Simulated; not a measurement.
# The cost of calculations on C4H10GeO

C4H10GeO (SMILES OC1CC[CH]1[GeH3]) has 16 atoms, and is taken here as neutral and with spin multiplicity 1. A run at the CCSD(T)/def2-SVP level (152 basis functions) took 2.0 min, on 2 threads of an Intel Xeon at 2.5 GHz (Skylake/Cascade Lake).

Neighbour distances include: Ge–C 1.98 Å, C–O 1.41 Å, C–C 1.54 to 1.56 Å, Ge–H 1.55 to 1.56 Å. Single points, computed with an electronic-structure code. Each run used 2 threads of an Intel Xeon at 2.5 GHz (Skylake/Cascade Lake).

| Method | Basis | Energy (hartree) | Correlation energy (hartree) | Wall time | Notes |
| --- | --- | --- | --- | --- | --- |
| MP2 | def2-TZVPP (343 functions) | −2308.75244 | −1.18860 | 41 s | 14 frozen orbitals |
| CCSD(T) | def2-SVP (152 functions) | −2308.11391 | −1.07400 | 2.0 min | 14 frozen orbitals |

No cost ratio is given, since the runs differ in settings.

Another geometry was used too. Neighbour distances include: Ge–C 1.97 Å, C–O 1.40 Å, C–C 1.53 to 1.54 Å, Ge–H 1.49 to 1.50 Å. Single point, run with an electronic-structure code. Settings: def2-SVP (152 functions); no search from other starts. r²SCAN-D4 took 6.3 s on 2 threads of an Intel Xeon at 2.5 GHz (Skylake/Cascade Lake). Result: energy −2310.04758 hartree, HOMO–LUMO gap 6.92 eV.

The CCSD(T)/def2-SVP run was launched with `dft run input.yaml --threads 2 --pin off --max-ram 5220MiB --events-out events.jsonl --progress --plain --runs-dir runs`.

Times are wall-clock times, each measured once on a host shared with other jobs, which makes it rough. The times of the program are those of a development build of December 2026. Unless noted, its times include a search for a lower state from other starts. The results hold for the settings shown, and need not be converged.
